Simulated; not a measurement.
What PBE and PBE0 cost for Al7H

Al7H has 8 atoms, and is taken here with a charge of +1 and with spin multiplicity 2. A run at the PBE0-D4/def2-TZVP level (265 basis functions) finished in 48 s, on 4 threads of an Arm Neoverse V1. Every run below took under a minute.

Neighbour distances: Al–Al 2.54 to 2.82 Å, Al–H 1.75 to 1.83 Å. Single points, computed with an electronic-structure code. Settings: def2-TZVP (265 functions); unrestricted; no search from other starts. Each run used 4 threads of an Arm Neoverse V1.

Method   Energy (hartree)  Wall time  Notes
PBE-D4   −1696.50825       11 s       started from an earlier run
LC-ωPBE  −1696.71086       38 s       started from an earlier run
PBE0-D4  −1696.63279       48 s

No ratio to PBE-D4 is drawn for LC-ωPBE or PBE0-D4, because of different settings or a start from an earlier run. ⟨S²⟩ of the unrestricted determinant reaches 1.41, against 0.75 for a pure spin state.

The PBE0-D4 run was launched with:
    dft run in.yaml --threads 4 --pin off --events-out ev --progress --plain --max-ram 4787MiB

Each time is the wall time of a single run on a host shared with other jobs, which makes it rough. The times of the program are those of a development build of December 2026. Results belong to these settings; their convergence is not shown here.
